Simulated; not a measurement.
How long does B2GP-PLYP take for GaSiH4O2Cl?

GaSiH4O2Cl (SMILES O[Si](O)(Cl)[GaH2]) has 9 atoms, and is taken here as neutral and with spin multiplicity 3, which need not be its ground state. A run at the B2GP-PLYP/pcseg-2 level (227 basis functions) took 36 s, on 4 threads of an Arm Neoverse V1.

Neighbour distances include: Ga–Si 2.41 Å, Si–Cl 2.09 Å, Si–O 1.63 to 1.64 Å, Ga–H 1.57 Å. Single point with forces, run with an electronic-structure code. Settings: pcseg-2 (227 functions); unrestricted. B2GP-PLYP (21 frozen orbitals) took 36 s on 4 threads of an Arm Neoverse V1. Result: energy −2826.52957 hartree.

Another geometry was used too. Neighbour distances include: Ga–Si 2.31 Å, Si–Cl 2.01 Å, Si–O 1.56 to 1.58 Å, Ga–H 1.50 to 1.51 Å. The geometry need not be a minimum. Single point, run with an electronic-structure code. Settings: def2-SVPD (167 functions); unrestricted. r²SCAN-D4 took 14 s on 4 threads of an Arm Neoverse V1. Result: energy −2826.68259 hartree.

The B2GP-PLYP/pcseg-2 run was launched with:
    dft run in.yaml --threads 4 --pin off --events-out ev --progress --plain --max-ram 10444MiB

Each time is the wall time of a single run on a shared host, where other jobs can slow it. The program was a development build of December 2026, and later builds may differ in speed. Unless noted, its times include a search for a lower state from other starts. The results hold for the settings shown, and need not be converged.
